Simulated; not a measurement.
# The cost of calculations on ZrH2

ZrH2 has 3 atoms, and is taken here as neutral and with spin multiplicity 3, which need not be its ground state. A run at the CCSD(T)/def2-QZVPP level (141 basis functions) took 18 s, on one NVIDIA H100 GPU and 2 threads of an AMD EPYC 7R13 (Zen 3). Every run below took under a minute.

Neighbour distances: Zr–H 1.96 Å. The geometry need not be a minimum. Single points, run with an electronic-structure code. Settings: core potential.

| Method | Basis | Energy (hartree) | Correlation energy (hartree) | Wall time | Hardware | Notes |
| --- | --- | --- | --- | --- | --- | --- |
| PBE | def2-TZVP (52 functions) | −48.08636 | – | 13 s | 1 thread, AMD EPYC 7R13 (Zen 3) | unrestricted |
| r²SCAN | def2-TZVP (52 functions) | −48.10770 | – | 41 s | 1 thread, AMD EPYC 7R13 (Zen 3) | unrestricted |
| HF | def2-TZVP (52 functions) | −47.59653 | – | 0.94 s | 1 thread, AMD EPYC 7R13 (Zen 3) | unrestricted |
| B3LYP | def2-TZVP (52 functions) | −48.11596 | – | 6.5 s | 1 thread, AMD EPYC 7R13 (Zen 3) | unrestricted |
| PBE0 | def2-TZVP (52 functions) | −48.07410 | – | 4.8 s | 1 thread, AMD EPYC 7R13 (Zen 3) | unrestricted |
| ωB97M-V | def2-TZVP (52 functions) | −47.99708 | – | 24 s | 1 thread, AMD EPYC 7R13 (Zen 3) | unrestricted |
| B2PLYP | def2-TZVP (52 functions) | −47.92823 | – | 6.0 s | 1 thread, AMD EPYC 7R13 (Zen 3) | 4 frozen orbitals; unrestricted |
| RPA@PBE | def2-TZVP (52 functions) | −47.75496 | −0.17094 | 20 s | 1 thread, AMD EPYC 7R13 (Zen 3) | 4 frozen orbitals; unrestricted |
| MRCISD+Q(4,4) | def2-SVP (41 functions) | −47.65833 | – | 3.2 s | 1 thread, Arm Neoverse V1 | frozen core; restricted open-shell |
| CCSD(T) | def2-TZVP (52 functions) | −47.67756 | −0.08102 | 8.0 s | 1 thread, AMD EPYC 7R13 (Zen 3) | 4 frozen orbitals; unrestricted |
| CCSD(T) | def2-QZVPP (141 functions) | −47.70196 | −0.09933 | 18 s | 1 × NVIDIA H100 + 2 threads, AMD EPYC 7R13 (Zen 3) | 4 frozen orbitals; unrestricted |
| CCSDT | def2-SVP (41 functions) | −47.65790 | −0.07815 | 9.5 s | 1 thread, Arm Neoverse V1 | 4 frozen orbitals; restricted open-shell |
| CCSDT(Q) | def2-TZVP (52 functions) | −47.67817 | −0.08164 | 30 s | 1 thread, AMD EPYC 7R13 (Zen 3) | 4 frozen orbitals; unrestricted |
| full CI | def2-TZVP (52 functions) | −47.67549 | – | 23 s | 1 × NVIDIA H100 + 2 threads, AMD EPYC 7R13 (Zen 3) | 4 frozen orbitals; restricted open-shell |

No ratio to PBE/def2-TZVP is drawn for the higher levels, because of different hardware or settings or searches for a lower state. CCSDT(Q)/def2-TZVP lies 0.61 millihartree below CCSD(T)/def2-TZVP. A busy host probably lengthened the runs of B3LYP/def2-TZVP, RPA@PBE/def2-TZVP and CCSD(T)/def2-TZVP.

Another geometry was used too. Neighbour distances: Zr–H 1.93 Å. Single points, run with an electronic-structure code. Settings: unrestricted; core potential. Each one ran with 1 thread of an Arm Neoverse V2.

| Method | Basis | Energy (hartree) | Correlation energy (hartree) | Wall time | Notes |
| --- | --- | --- | --- | --- | --- |
| PBE | def2-TZVPP (84 functions) | −48.08750 | – | 19 s |  |
| MP2 | def2-SVP (41 functions) | −47.64018 | −0.05765 | 0.51 s | 4 frozen orbitals; no search from other starts; also forces |

No ratio is drawn from the two times, since the runs differ in settings.

The CCSD(T)/def2-QZVPP run was launched with `dft run in.yaml --threads 2 --pin off --events-out ev --progress --plain --max-ram 24576MiB --backend cuda --devices 0, --max-vram 18GiB`.

Times are wall-clock times, each measured once on a shared host, where other jobs can slow it. Other jobs may have used the GPU too. The times of the program are those of a development build of December 2026. Unless noted, its times include a search for a lower state from other starts. The results hold for the settings shown, and need not be converged.
